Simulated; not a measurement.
# In7Sb7: results and run times by method

In7Sb7 has 14 atoms, and is taken here as neutral and with spin multiplicity 1. A run at the RPA@PBE/def2-SVP level (364 basis functions) finished in 11 s, on one NVIDIA H100 GPU and 2 threads of an AMD EPYC 7R13 (Zen 3), building on an earlier run. Every run below took under a minute.

Neighbour distances: Sb–Sb 2.89 Å, In–Sb 2.69 to 3.47 Å, In–In 3.15 to 3.51 Å. Single points, computed with an electronic-structure code. Settings: no search from other starts; core potential; started from an earlier run. Each run used one NVIDIA H100 GPU and 2 threads of an AMD EPYC 7R13 (Zen 3).

| Method | Basis | Energy (hartree) | Correlation energy (hartree) | HOMO–LUMO gap (eV) | Dipole (D) | Wall time | Notes |
| --- | --- | --- | --- | --- | --- | --- | --- |
| PBE-D4 | def2-SVP (364 functions) | −3013.35642 | – | 0.82 | – | 4.8 s |  |
| r²SCAN-D4 | def2-TZVP (700 functions) | −3014.54645 | – | 0.96 | 1.80 | 13 s | density fitting; also forces |
| B3LYP-D4 | def2-TZVP (700 functions) | −3014.43595 | – | 1.63 | – | 7.0 s | density fitting |
| PBE0-D4 | def2-SVP (364 functions) | −3013.40091 | – | 1.88 | – | 7.0 s |  |
| MP2 | def2-SVP (364 functions) | −3001.17289 | −1.45525 | – | – | 7.5 s | 56 frozen orbitals |
| RPA@PBE | def2-SVP (364 functions) | −3001.75551 | −2.26239 | – | – | 11 s | 56 frozen orbitals |

No ratio to PBE-D4/def2-SVP is drawn for the higher levels, because of different settings or a start from an earlier run.

The RPA@PBE/def2-SVP run was launched with `dft run in.yaml --threads 2 --pin off --events-out ev --progress --plain --max-ram 31744MiB --backend cuda --devices 0, --max-vram 18GiB`.

Times are wall-clock times, each measured once on a shared host, where other jobs can slow it. Other jobs may have used the GPU too. The program was a development build of December 2026, and later builds may differ in speed. Results belong to these settings; their convergence is not shown here.
